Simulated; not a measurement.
Mg4H3 at 11 levels of theory: results, times and hardware

Mg4H3 has 7 atoms, and is taken here as neutral and with spin multiplicity 2. A run at the CCSD(T)/def2-SVP level (87 basis functions) took 26 s, on 4 threads of an Arm Neoverse V2, building on an earlier run. Every run below took under a minute.

Neighbour distances: Mg–Mg 3.10 to 3.13 Å, Mg–H 1.71 to 1.86 Å. Single points, run with an electronic-structure code. Settings: unrestricted. Each one ran with 4 threads of an Arm Neoverse V2.

Method        Basis                      Energy (hartree)  Correlation energy (hartree)  Wall time  Notes
PBE-D4        def2-TZVP (146 functions)  −801.56119        –                             2.6 s      no search from other starts; started from an earlier run
B97M-V        def2-TZVP (146 functions)  −801.89330        –                             11 s       no search from other starts; started from an earlier run
r²SCAN-D4     def2-TZVP (146 functions)  −801.94153        –                             7.5 s      no search from other starts; started from an earlier run
HF            6-31G (58 functions)       −800.03355        –                             0.40 s     no search from other starts
BHLYP-D4      def2-TZVP (146 functions)  −802.05131        –                             4.7 s      no search from other starts; started from an earlier run
CAM-B3LYP-D4  def2-TZVP (146 functions)  −802.04303        –                             4.2 s      no search from other starts; started from an earlier run
LC-ωPBE       def2-TZVP (146 functions)  −801.73488        –                             7.5 s      no search from other starts; started from an earlier run
B2GP-PLYP     6-31G (58 functions)       −801.31762        –                             5.5 s      4 frozen orbitals; also forces
MP2           def2-TZVP (146 functions)  −800.91083        −0.80033                      2.8 s      4 frozen orbitals; no search from other starts; started from an earlier run
RPA@PBE       def2-TZVP (146 functions)  −801.38874        −1.31675                      4.5 s      4 frozen orbitals; no search from other starts; started from an earlier run
CCSD(T)       def2-SVP (87 functions)    −800.04644        −0.22548                      26 s       4 frozen orbitals; no search from other starts; started from an earlier run

No ratio to PBE-D4/def2-TZVP is drawn for the higher levels, because of different settings or a start from an earlier run. ⟨S²⟩ of the unrestricted determinant reaches 0.98, against 0.75 for a pure spin state.

The CCSD(T)/def2-SVP run was launched with:
    dft run in.yaml --threads 4 --pin off --events-out ev --progress --plain --max-ram 3916MiB

Times are wall-clock times, each measured once on a host shared with other jobs, which makes it rough. The program was a development build of December 2026, and later builds may differ in speed. Unless noted, its times include a search for a lower state from other starts. Results belong to these settings; their convergence is not shown here.
